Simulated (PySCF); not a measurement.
# How long does PBE0 take for C6H5NOS?

C6H5NOS (SMILES O=S=Nc1ccccc1) has 14 atoms, and is taken here as neutral and with spin multiplicity 1. An NMR calculation at the PBE0/pcSseg-2 level (401 basis functions) took 63 s in PySCF, on 2 threads of an Intel Xeon Platinum 8488C (Sapphire Rapids).

Neighbour distances include: S–O 1.46 Å, N–S 1.51 Å, C–N 1.39 Å, C–C 1.38 to 1.40 Å. NMR calculations, run with PySCF 2.14.0 (with in-house routines). Settings: pcSseg-2 (401 functions); density fitting. Hardware for each run: 2 threads of an Intel Xeon Platinum 8488C (Sapphire Rapids).

| Method | Mean C shielding (ppm) | Mean H shielding (ppm) | HOMO–LUMO gap (eV) | Wall time | Notes |
| --- | --- | --- | --- | --- | --- |
| KT3 | 52.6 | 23.86 | 2.82 | 63 s |  |
| B97-2 | 46.4 | 23.63 | 4.18 | 64 s |  |
| PBE0 | 44.2 | 23.45 | 4.45 | 63 s | also field gradients and a triplet excitation |
| ωB97X-D | 43.2 | 23.54 | 7.73 | 80 s |  |

At the same numerical settings on the same kind of machine, ωB97X-D took about 1.3 times as long as KT3. No ratio to KT3 is drawn for PBE0, since the runs differ in settings.

Times are wall-clock times, each measured once on a host shared with other jobs, which makes it rough. The results hold for the settings shown, and need not be converged.
